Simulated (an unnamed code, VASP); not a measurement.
# La2CH2 at 2 levels of theory: results, times and hardware

The system is a crystal of composition La2CH2. A run at the r²SCAN level (5 atoms, 5×5×3 k mesh) finished in 5.8 s in the unnamed code, on 1 thread of an Arm Neoverse V1.

Cell: 5 atoms, space group P-3m1, edges of 3.849, 3.849 and 6.314 Å, angles of 90°, 90° and 60°, 16.20 Å³ per atom. Single point with forces and stress, computed with the unnamed code. Settings: plane waves to 500 eV with PAW; a 5×5×3 k mesh; no spin polarisation. r²SCAN took 5.8 s on 1 thread of an Arm Neoverse V1. Result: gap 0.37 eV, pressure 8.0 GPa, largest force 0.407 eV/Å.

The cell is the same as above. Single point with forces and stress, run with VASP 6.6.1. Settings: plane waves to 600 eV with PAW (C, H, La); a 5×5×3 k mesh; no spin polarisation. RPBE with 1 MPI rank on an Intel Xeon Platinum 8488C (Sapphire Rapids). Result: gap 0.32 eV, pressure 9.1 GPa, largest force 0.433 eV/Å.

The r²SCAN run was launched with `dft run input.yaml --threads 1 --pin off --max-ram 2560MiB --backend cpu --events-out ev --progress --plain --runs-dir out`.

Each time is the wall time of a single run on a shared host, where other jobs can slow it. The unnamed code was a development build of December 2026, and later builds may differ in speed. Gaps are read on the k mesh, which can miss the band edges. Results belong to these settings; their convergence is not shown here.
